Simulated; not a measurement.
# The cost of calculations on Mg10Sn5

The system is a slab of composition Mg10Sn5. A run at the HSE06 level (15 atoms, 6×6×1 k mesh) finished in 5.7 min, on 4 threads of an Arm Neoverse V2. Every run below took under ten minutes.

Cell: 15 atoms, edges of 4.820, 4.820 and 31.710 Å, angles of 90°, 90° and 120°. Single points with fields on a grid, run with an electronic-structure code. Settings: plane waves to 420 eV with PAW (an earlier set); no spin polarisation. Each run used 4 threads of an Arm Neoverse V2.
- PBE (12×12×1 mesh; also forces): 58 s; gap 0.03 eV, largest force 0.013 eV/Å
- HSE06 (6×6×1 mesh): 5.7 min; gap 0.39 eV

No ratio is drawn from the two times, since the runs differ in settings.

The HSE06 run was launched with `dft run input.yaml --threads 4 --pin off --max-ram 12288MiB --backend cpu --events-out ev --progress --plain --runs-dir out`.

Each time is the wall time of a single run on a host shared with other jobs, which makes it rough. The times of the program are those of a development build of December 2026. Gaps lie between the cell's highest filled and lowest empty level on the k mesh. Results belong to these settings; their convergence is not shown here.
